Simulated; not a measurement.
How long does CCSD(T) take for GeSiH8S?

GeSiH8S has 11 atoms, and is taken here as neutral and with spin multiplicity 1. A run at the CCSD(T)/def2-TZVPP level (244 basis functions) needed 85 s, on 4 threads of a virtual AMD Turin. Every run below took under five minutes.

Neighbour distances: Ge–Si 2.38 Å, Ge–H 1.53 to 1.54 Å, S–H 1.34 Å, Si–H 1.49 Å. No bond of normal length joins GeSiH6 and H2S, which come within 2.81 Å. The geometry need not be a minimum. Single points, run with an electronic-structure code. Each run used 4 threads of a virtual AMD Turin.

Method     Basis                       Energy (hartree)  Correlation energy (hartree)  HOMO–LUMO gap (eV)  Wall time  Notes
LDA        def2-TZVPP (244 functions)  −2763.72086       –                             –                   1.1 s
PBE-D4     def2-TZVPP (244 functions)  −2768.85124       –                             –                   1.3 s
B97M-V     def2-TZVPP (244 functions)  −2768.94322       –                             –                   4.4 s
r²SCAN-D4  def2-TZVPP (244 functions)  −2769.43525       –                             –                   2.6 s
HF         STO-3G (44 functions)       −2735.17478       –                             –                   0.25 s
B3LYP-D4   def2-TZVPP (244 functions)  −2769.61360       –                             –                   2.3 s
PBE0-D4    def2-TZVPP (244 functions)  −2768.97647       –                             7.87                2.2 s
ωB97M-V    def2-TZVPP (244 functions)  −2769.31050       –                             –                   5.5 s
PBE-QIDH   def2-TZVPP (244 functions)  −2768.47359       –                             –                   4.2 s      19 frozen orbitals
MP2        def2-QZVPP (469 functions)  −2767.44780       −0.88630                      –                   16 s       19 frozen orbitals
RPA@PBE    def2-TZVPP (244 functions)  −2767.51640       −1.07730                      –                   4.3 s      19 frozen orbitals
CCSD(T)    def2-TZVPP (244 functions)  −2767.18054       −0.68186                      –                   85 s       19 frozen orbitals

On like hardware and at like settings, PBE-QIDH/def2-TZVPP took about 3.2 times as long as PBE-D4/def2-TZVPP, RPA@PBE/def2-TZVPP about 3.3 times and CCSD(T)/def2-TZVPP about 65 times. No ratio to PBE-D4/def2-TZVPP is drawn for MP2/def2-QZVPP, since the runs differ in settings.

The CCSD(T)/def2-TZVPP run was launched with:
    dft run in.yaml --threads 4 --pin off --events-out ev --progress --plain --max-ram 9574MiB

Each time is the wall time of a single run on a shared host, where other jobs can slow it. The times of the program are those of a development build of December 2026. Unless noted, its times include a search for a lower state from other starts. The results hold for the settings shown, and need not be converged.
